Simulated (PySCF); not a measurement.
# What r²SCAN and HSE06 cost for CH5B2F4N

CH5B2F4N (SMILES [NH3+][B-](F)(F)CB(F)F) has 13 atoms, and is taken here as neutral and with spin multiplicity 1. A run at the HSE06/ma-def2-SVP level (169 basis functions) finished in 25 s in PySCF, on 1 thread of an Arm Neoverse V2. Every run below took under a minute.

Neighbour distances include: B–F 1.32 to 1.39 Å, B–N 1.66 Å, B–C 1.54 to 1.62 Å, N–H 1.02 Å. Single points, computed with PySCF 2.14.0 (with in-house routines). Settings: density fitting. Hardware for each run: 1 thread of an Arm Neoverse V2.
- r²SCAN (def2-SV(P), 122 functions): 13 s; energy −544.54601 hartree, HOMO–LUMO gap 7.35 eV, dipole 5.32 D
- HSE06 (ma-def2-SVP, 169 functions): 25 s; energy −544.34311 hartree, HOMO–LUMO gap 7.37 eV, dipole 5.27 D
- ωB97X-D3(BJ) (ma-def2-SVP, 169 functions): 8.1 s; energy −544.95762 hartree, HOMO–LUMO gap 11.91 eV, dipole 5.30 D

No ratio to r²SCAN/def2-SV(P) is drawn for HSE06/ma-def2-SVP or ωB97X-D3(BJ)/ma-def2-SVP, since the runs differ in settings.

Each time is the wall time of a single run on a shared host, where other jobs can slow it. The results hold for the settings shown, and need not be converged.
